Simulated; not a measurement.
How long does r²SCAN take for CH3OSn?

CH3OSn has 6 atoms, and is taken here as neutral and with spin multiplicity 2. A run at the r²SCAN-D4/def2-SVP level (69 basis functions) needed 3.6 s, on 1 thread of an Arm Neoverse V1.

Neighbour distances: Sn–C 2.14 Å, C–O 1.16 Å, Sn–H 1.80 Å. No bond of normal length joins CHOSn, H and H, which come within 0.80 Å. Single points, run with an electronic-structure code. Settings: unrestricted. Hardware for each run: 1 thread of an Arm Neoverse V1.

Method     Basis                    Energy (hartree)  Wall time  Notes
r²SCAN-D4  def2-SVP (69 functions)  −329.28159        3.6 s      no search from other starts; core potential
HF         STO-3G (40 functions)    −6076.14467       0.87 s

No ratio is drawn from the two times, since the runs differ in settings.

The r²SCAN-D4/def2-SVP run was launched with:
    dft run input.yaml --threads 1 --pin off --max-ram 2610MiB --events-out events.jsonl --progress --plain --runs-dir runs

Times are wall-clock times, each measured once on a host shared with other jobs, which makes it rough. The times of the program are those of a development build of December 2026. Unless noted, its times include a search for a lower state from other starts. The results hold for the settings shown, and need not be converged.
